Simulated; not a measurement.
# Timings for C4H5B2F: MP2 and CCSD(T)

C4H5B2F (SMILES BC1=CB(F)C=C1) has 12 atoms, and is taken here as neutral and with spin multiplicity 3, which need not be its ground state. A run at the CCSD(T)/def2-SVP level (123 basis functions) needed 38 s, on 2 threads of an Intel Xeon 6975P-C (Granite Rapids).

Neighbour distances include: B–F 1.33 Å, C–C 1.41 to 1.47 Å, B–C 1.54 to 1.56 Å, C–H 1.09 Å. Single points, computed with an electronic-structure code. Settings: unrestricted. Each one ran with 2 threads of an Intel Xeon 6975P-C (Granite Rapids).

| Method | Basis | Energy (hartree) | Correlation energy (hartree) | Wall time | Notes |
| --- | --- | --- | --- | --- | --- |
| MP2 | def2-TZVPP (287 functions) | −304.30470 | −1.00873 | 12 s | 7 frozen orbitals |
| CCSD(T) | def2-SVP (123 functions) | −303.85265 | −0.90277 | 38 s | 7 frozen orbitals |

No cost ratio is given, since the runs differ in settings.

The CCSD(T)/def2-SVP run was launched with `dft run input.yaml --threads 2 --pin off --max-ram 5220MiB --events-out events.jsonl --progress --plain --runs-dir runs`.

Each time is the wall time of a single run on a host shared with other jobs, which makes it rough. The times of the program are those of a development build of December 2026. Unless noted, its times include a search for a lower state from other starts. The results hold for the settings shown, and need not be converged.
